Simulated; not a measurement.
# The cost of calculations on C6H5NOS

C6H5NOS (SMILES C#Cc1nc(OC)cs1) has 14 atoms, and is taken here as neutral and with spin multiplicity 1. A run at the CCSD(T)/def2-SVP level (155 basis functions) took 2.6 min, on 2 threads of an Intel Xeon at 2.5 GHz (Skylake/Cascade Lake).

Neighbour distances include: C–S 1.72 to 1.77 Å, C–O 1.35 to 1.43 Å, C–N 1.33 to 1.36 Å, C–C 1.23 to 1.42 Å. Single points, computed with an electronic-structure code. Hardware for each run: 2 threads of an Intel Xeon at 2.5 GHz (Skylake/Cascade Lake).
- MP2 (def2-TZVPP, 360 functions; 13 frozen orbitals): 56 s; energy −758.55369 hartree, correlation energy −1.55080 hartree
- CCSD(T) (def2-SVP, 155 functions; 13 frozen orbitals): 2.6 min; energy −757.80745 hartree, correlation energy −1.35495 hartree

No cost ratio is given, since the runs differ in settings.

Another geometry was used too. Neighbour distances include: C–S 1.71 to 1.76 Å, C–O 1.34 to 1.42 Å, C–N 1.29 to 1.35 Å, C–C 1.20 to 1.40 Å. Single point, computed with an electronic-structure code. Settings: def2-SVP (155 functions); no search from other starts. r²SCAN-D4 took 6.9 s on 2 threads of an Intel Xeon at 2.5 GHz (Skylake/Cascade Lake). Result: energy −759.10500 hartree, HOMO–LUMO gap 3.20 eV.

The CCSD(T)/def2-SVP run was launched with `dft run input.yaml --threads 2 --pin off --max-ram 5220MiB --events-out events.jsonl --progress --plain --runs-dir runs`.

Each time is the wall time of a single run on a shared host, where other jobs can slow it. The times of the program are those of a development build of December 2026. Unless noted, its times include a search for a lower state from other starts. Results belong to these settings; their convergence is not shown here.
